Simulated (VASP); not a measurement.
# The cost of calculations on Ba4CaTi5O15

The system is a periodic cell of composition Ba4CaTi5O15. A run at the r²SCAN level (25 atoms, 5×5×1 k mesh) finished in 35 min in VASP, with 1 MPI rank on an AMD EPYC 7R43 (Zen 3).

Cell: 25 atoms, space group P4/mmm, edges of 4.009, 4.009 and 20.038 Å, angles of 90°, 12.88 Å³ per atom. Single points with forces, stress and field gradients, run with VASP 6.6.1. Settings: plane waves to 520 eV with PAW (Ba_sv, Ca_sv, O, Ti_sv); a 5×5×1 k mesh; no spin polarisation.
- PBE: 5.7 min with 1 MPI rank on an AMD EPYC 7R13 (Zen 3); gap 1.77 eV, pressure −0.5 GPa, largest force 0.248 eV/Å
- r²SCAN: 35 min with 1 MPI rank on an AMD EPYC 7R43 (Zen 3); gap 2.15 eV, pressure −3.8 GPa, largest force 0.306 eV/Å

No ratio is drawn from the two times, since the runs differ in hardware and settings. From PBE to r²SCAN the gap goes from 1.77 to 2.15 eV. The time of r²SCAN includes a first step with PBE, which took 6.5 min.

Each step of the r²SCAN run was launched with `mpirun -np 1 vasp_std > vasp.out`.

Times are wall-clock times, each measured once on a shared host, where other jobs can slow it. Gaps are read on the k mesh, which can miss the band edges. The results hold for the settings shown, and need not be converged.
